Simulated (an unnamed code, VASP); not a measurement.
# Sr2TaCrO6: results and run times by method

The system is a crystal of composition Sr2TaCrO6. A run at the r²SCAN level (10 atoms, 4×4×4 k mesh) needed 11 min in VASP, with 1 MPI rank on an AMD EPYC 7R13 (Zen 3).

Starting cell: 10 atoms, space group Fm-3m, edges of 5.488 Å, angles of 60°, 11.69 Å³ per atom. Relaxation of cell and atoms, computed with the unnamed code. Further output: populations. Settings: plane waves to 420 eV with PAW; a 4×4×4 k mesh; spin-polarised; PBE. Result: relaxed volume 12.53 Å³/atom, gap 0.95 eV, net moment 3.00 μB.

Another cell: 10 atoms, space group Fm-3m, edges of 5.621 Å, angles of 60°, 12.56 Å³ per atom. Single point with forces, stress and populations, run with VASP 6.6.1. Settings: plane waves to 660 eV with PAW (Cr_pv, O, Sr_sv, Ta_pv); a 4×4×4 k mesh; spin-polarised. r²SCAN took 11 min with 1 MPI rank on an AMD EPYC 7R13 (Zen 3). Result: gap 1.68 eV, pressure −3.6 GPa, largest force 0.169 eV/Å, net moment 3.00 μB.

The time of r²SCAN includes a first step with PBE, which took 3.7 min. A busy host probably lengthened the run of r²SCAN.

Each step of the r²SCAN run was launched with `mpirun -np 1 vasp_std > vasp.out`.

Times are wall-clock times, each measured once on a host shared with other jobs, which makes it rough. Gaps are read on the k mesh, which can miss the band edges. Results belong to these settings; their convergence is not shown here.
